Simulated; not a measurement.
# ReNH2O3: results and run times by method

ReNH2O3 has 7 atoms, and is taken here as neutral and with spin multiplicity 3, which need not be its ground state. A run at the PBE0-D4/def2-TZVP level (176 basis functions) finished in 11 s, on 4 threads of an Arm Neoverse V2. Every run below took under a minute.

Neighbour distances: Re–O 1.71 Å, Re–N 1.92 Å, N–H 1.02 Å. Single points, computed with an electronic-structure code. Settings: def2-TZVP (176 functions); unrestricted; no search from other starts; core potential. Hardware for each run: 4 threads of an Arm Neoverse V2.

| Method | Energy (hartree) | Wall time | Notes |
| --- | --- | --- | --- |
| PBE-D4 | −359.84063 | 6.5 s | started from an earlier run |
| r²SCAN-D4 | −359.97244 | 17 s | started from an earlier run |
| PBE0-D4 | −359.73066 | 11 s |  |

No ratio to PBE-D4 is drawn for r²SCAN-D4 or PBE0-D4, because of different settings or a start from an earlier run.

The PBE0-D4 run was launched with `dft run in.yaml --threads 4 --pin off --events-out ev --progress --plain --max-ram 3916MiB`.

Times are wall-clock times, each measured once on a host shared with other jobs, which makes it rough. The program was a development build of December 2026, and later builds may differ in speed. The results hold for the settings shown, and need not be converged.
